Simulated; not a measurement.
# The cost of calculations on CH6Al2

CH6Al2 has 9 atoms, and is taken here as neutral and with spin multiplicity 3, which need not be its ground state. A run at the PBE0/def2-TZVPD level (177 basis functions) finished in 3.1 min, on 1 thread of an AMD EPYC (Zen 3).

Neighbour distances: Al–Al 2.51 Å, Al–C 1.96 Å, Al–H 1.71 Å, C–H 1.11 Å. Single point, run with an electronic-structure code. Settings: def2-TZVPD (177 functions); unrestricted. PBE0 took 3.1 min on 1 thread of an AMD EPYC (Zen 3). Result: energy −526.18673 hartree.

Another geometry was used too. Neighbour distances: Al–Al 2.54 Å, Al–C 2.08 Å, Al–H 1.57 to 1.69 Å, C–H 1.10 Å. Single point, run with an electronic-structure code. Settings: def2-SVP (80 functions); unrestricted; no search from other starts. r²SCAN-D4 took 15 s on 1 thread of an AMD EPYC (Zen 3). Result: energy −526.15602 hartree.

The PBE0/def2-TZVPD run was launched with `dft run input.yaml --threads 1 --pin off --max-ram 2610MiB --events-out events.jsonl --progress --plain --runs-dir runs`.

Times are wall-clock times, each measured once on a host shared with other jobs, which makes it rough. The times of the program are those of a development build of December 2026. Unless noted, its times include a search for a lower state from other starts. Results belong to these settings; their convergence is not shown here.
